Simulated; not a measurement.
# Timings for C2P2: HF and r²SCAN

C2P2 (SMILES C12=C3P1#P23) has 4 atoms, and is taken here as neutral and with spin multiplicity 1. A run at the r²SCAN-D4/def2-SVP level (64 basis functions) took 1.5 s, on 1 thread of an Arm Neoverse V1. Every run below took under ten seconds.

Neighbour distances: P–P 2.08 Å, C–P 1.77 to 2.21 Å, C–C 1.36 Å. Single points, run with an electronic-structure code. Each run used 1 thread of an Arm Neoverse V1.
- r²SCAN-D4 (def2-SVP, 64 functions; no search from other starts): 1.5 s; energy −758.35617 hartree
- HF (STO-3G, 28 functions): 0.16 s; energy −748.37734 hartree

No ratio is drawn from the two times, since the runs differ in settings.

The r²SCAN-D4/def2-SVP run was launched with `dft run input.yaml --threads 1 --pin off --max-ram 2610MiB --events-out events.jsonl --progress --plain --runs-dir runs`.

Each time is the wall time of a single run on a shared host, where other jobs can slow it. The program was a development build of December 2026, and later builds may differ in speed. Unless noted, its times include a search for a lower state from other starts. Results belong to these settings; their convergence is not shown here.
